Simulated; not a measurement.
# How long does CCSD(T) take for CH6FInOSi?

CH6FInOSi (SMILES [CH3][InH][O][SiH2]F) has 11 atoms, and is taken here as neutral and with spin multiplicity 1. A run at the CCSD(T)/def2-SVP level (116 basis functions) finished in 9.9 s, on 2 threads of an Intel Xeon 6975P-C (Granite Rapids).

Neighbour distances include: In–O 2.04 Å, In–C 2.14 Å, Si–F 1.64 Å, Si–O 1.62 Å. Single points, run with an electronic-structure code. Settings: core potential. Hardware for each run: 2 threads of an Intel Xeon 6975P-C (Granite Rapids).
- MP2 (def2-TZVPP, 269 functions; 12 frozen orbitals): 5.4 s; energy −695.12294 hartree, correlation energy −1.08116 hartree
- CCSD(T) (def2-SVP, 116 functions; 12 frozen orbitals): 9.9 s; energy −694.41844 hartree, correlation energy −0.76630 hartree

No ratio is drawn from the two times, since the runs differ in settings.

The CCSD(T)/def2-SVP run was launched with `dft run input.yaml --threads 2 --pin off --max-ram 4350MiB --events-out events.jsonl --progress --plain --runs-dir runs`.

Times are wall-clock times, each measured once on a shared host, where other jobs can slow it. The program was a development build of December 2026, and later builds may differ in speed. Unless noted, its times include a search for a lower state from other starts. The results hold for the settings shown, and need not be converged.
